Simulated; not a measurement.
What r²SCAN and CCSD(T) cost for Si2NH3

Si2NH3 (SMILES [NH-][SiH]=[SiH]) has 6 atoms, and is taken here with a charge of −1 and with spin multiplicity 2. A run at the CCSD(T)/def2-SVPD level (92 basis functions) needed 10 s, on 2 threads of an Arm Neoverse V2.

Neighbour distances: Si–Si 2.31 Å, Si–N 1.66 Å, Si–H 1.52 to 1.55 Å, N–H 1.02 Å. Single points, run with an electronic-structure code. Settings: unrestricted. Each one ran with 2 threads of an Arm Neoverse V2.

Method   Basis                        Energy (hartree)  Correlation energy (hartree)  Wall time  Notes
PBE0     def2-TZVPD (150 functions)   −635.25413        –                             5.7 s      also forces
MP2      def2-TZVPPD (184 functions)  −634.50058        −0.44236                      6.6 s      11 frozen orbitals
CCSD(T)  def2-SVPD (92 functions)     −634.22304        −0.43194                      10 s       11 frozen orbitals

No ratio to PBE0/def2-TZVPD is drawn for MP2/def2-TZVPPD or CCSD(T)/def2-SVPD, since the runs differ in settings.

Another geometry was used too. Neighbour distances: Si–Si 2.20 Å, Si–N 1.65 Å, Si–H 1.51 to 1.52 Å, N–H 1.02 Å. Single point, computed with an electronic-structure code. Settings: def2-SVPD (92 functions); unrestricted; no search from other starts. r²SCAN-D4 took 2.9 s on 2 threads of an Arm Neoverse V2. Result: energy −635.21254 hartree.

The CCSD(T)/def2-SVPD run was launched with:
    dft run input.yaml --threads 2 --pin off --max-ram 4350MiB --events-out events.jsonl --progress --plain --runs-dir runs

Each time is the wall time of a single run on a shared host, where other jobs can slow it. The program was a development build of December 2026, and later builds may differ in speed. Unless noted, its times include a search for a lower state from other starts. Results belong to these settings; their convergence is not shown here.
